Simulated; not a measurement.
# Timings for NaGaTe2: PBEsol and HSE06

The system is a crystal of composition NaGaTe2. A run at the HSE06 level (4 atoms, 4×4×4 k mesh) took 1.7 min, on 4 threads of an Arm Neoverse N1.

Cell: 4 atoms, space group R3m, edges of 8.569 Å, angles of 30.1°, 35.03 Å³ per atom. Single points with forces and stress, computed with an electronic-structure code. Settings: plane waves to 420 eV with PAW; a 4×4×4 k mesh; no spin polarisation. Hardware for each run: 4 threads of an Arm Neoverse N1.

| Method | Gap (eV) | Pressure (GPa) | Largest force (eV/Å) | Wall time | Notes |
| --- | --- | --- | --- | --- | --- |
| PBEsol | none | −0.2 | 0.363 | 3.5 s |  |
| HSE06 | none | 0.1 | 0.033 | 1.7 min | also fields on a grid |

No ratio is drawn from the two times, since the runs differ in settings.

The HSE06 run was launched with `dft run input.yaml --threads 4 --pin off --max-ram 3686MiB --backend cpu --events-out ev --progress --plain --runs-dir out`.

Each time is the wall time of a single run on a shared host, where other jobs can slow it. The program was a development build of December 2026, and later builds may differ in speed. The results hold for the settings shown, and need not be converged.
